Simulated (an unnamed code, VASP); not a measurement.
# How long does r²SCAN take for TiGa2?

The system is a crystal of composition TiGa2. A relaxation of cell and atoms at the r²SCAN+U+SOC level (3 atoms, 6×6×3 k mesh) finished in 56 min in VASP, with 4 MPI ranks on an Intel Xeon 6975P-C (Granite Rapids).

Starting cell: 3 atoms, space group P4/mmm, edges of 2.862, 2.862 and 5.904 Å, angles of 90°, 16.12 Å³ per atom. Relaxation of cell and atoms, run with VASP 6.6.1. Further output: populations. Settings: plane waves to 550 eV with PAW (Ga_d, Ti_sv); a 6×6×3 k mesh; noncollinear spin. r²SCAN+U+SOC (U = 1.95 eV on Ti) took 56 min with 4 MPI ranks on an Intel Xeon 6975P-C (Granite Rapids). Result: relaxed volume 16.91 Å³/atom.

The time of r²SCAN+U+SOC includes a first relaxation with PBE, which took 15 min.

Starting cell: 3 atoms, space group P4/mmm, edges of 4.062, 4.062 and 3.738 Å, angles of 90°, 20.56 Å³ per atom. Relaxation of cell and atoms, computed with the unnamed code. Settings: plane waves to 420 eV with PAW; a 5×5×5 k mesh; no spin polarisation; PBE. Result: relaxed volume 24.07 Å³/atom, no gap.

Each step of the r²SCAN+U+SOC run was launched with `mpirun -np 4 vasp_ncl > vasp.out`.

Times are wall-clock times, each measured once on a host shared with other jobs, which makes it rough. The results hold for the settings shown, and need not be converged.
